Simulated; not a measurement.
# Timings for C18H8N6S8: PBE, PBE0 and more

C18H8N6S8 (SMILES Sc1cnc(-c2cnc(-c3cnc(-c4cnc(-c5cnc(-c6cnc(S)s6)s5)s4)s3)s2)s1) has 40 atoms, and is taken here as neutral and with spin multiplicity 1. A run at the PBE0-D4/def2-SVP level (520 basis functions) finished in 7.0 s, on one NVIDIA H100 GPU and 2 threads of an AMD EPYC 7R13 (Zen 3), building on an earlier run. Every run below took under ten seconds.

Neighbour distances include: C–S 1.74 to 1.78 Å, C–N 1.32 to 1.36 Å, C–C 1.39 to 1.44 Å, S–H 1.36 Å. Single points, run with an electronic-structure code. Settings: def2-SVP (520 functions); no search from other starts; density fitting; started from an earlier run. Hardware for each run: one NVIDIA H100 GPU and 2 threads of an AMD EPYC 7R13 (Zen 3).
- PBE-D4: 7.0 s; energy −4200.60573 hartree, HOMO–LUMO gap 1.54 eV
- r²SCAN-D4 (also forces): 9.5 s; energy −4202.31904 hartree, HOMO–LUMO gap 1.66 eV, dipole 3.67 D
- PBE0-D4 (also forces): 7.0 s; energy −4200.84299 hartree, HOMO–LUMO gap 2.82 eV, dipole 3.56 D

No ratio to PBE-D4 is drawn for r²SCAN-D4 or PBE0-D4, since the runs differ in settings.

The PBE0-D4 run was launched with `dft run in.yaml --threads 2 --pin off --events-out ev --progress --plain --max-ram 32768MiB --backend cuda --devices 0, --max-vram 18GiB`.

Times are wall-clock times, each measured once on a shared host, where other jobs can slow it. Other jobs may have used the GPU too. The times of the program are those of a development build of December 2026. The results hold for the settings shown, and need not be converged.
